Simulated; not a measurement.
La2H4O5 at 5 levels of theory: results, times and hardware

La2H4O5 has 11 atoms, and is taken here as neutral and with spin multiplicity 1. A run at the CCSD(T)/def2-SVP level (154 basis functions) finished in 2.2 min, on 4 threads of an Arm Neoverse V2, building on an earlier run. Every run below took under five minutes.

Neighbour distances include: La–La 3.74 Å, La–O 2.32 to 3.12 Å, O–O 1.45 to 1.47 Å, La–H 2.16 to 2.90 Å. Single points, computed with an electronic-structure code. Settings: no search from other starts; core potential; started from an earlier run. Each run used 4 threads of an Arm Neoverse V2.

Method     Basis                      Energy (hartree)  Correlation energy (hartree)  HOMO–LUMO gap (eV)  Wall time  Notes
LDA        def2-TZVP (259 functions)  −439.00800        –                             0.12                3.3 s
BLYP-D4    def2-TZVP (259 functions)  −441.72338        –                             0.16                6.5 s
r²SCAN-D4  def2-TZVP (259 functions)  −441.64839        –                             0.33                16 s
PBE0-D4    def2-TZVP (259 functions)  −441.39076        –                             1.27                12 s
CCSD(T)    def2-SVP (154 functions)   −439.93686        −1.39088                      –                   2.2 min    5 frozen orbitals

No ratio to LDA/def2-TZVP is drawn for r²SCAN-D4/def2-TZVP, PBE0-D4/def2-TZVP or CCSD(T)/def2-SVP, because of different settings or a start from an earlier run.

The CCSD(T)/def2-SVP run was launched with:
    dft run in.yaml --threads 4 --pin off --events-out ev --progress --plain --max-ram 4787MiB

Each time is the wall time of a single run on a host shared with other jobs, which makes it rough. The times of the program are those of a development build of December 2026. Results belong to these settings; their convergence is not shown here.
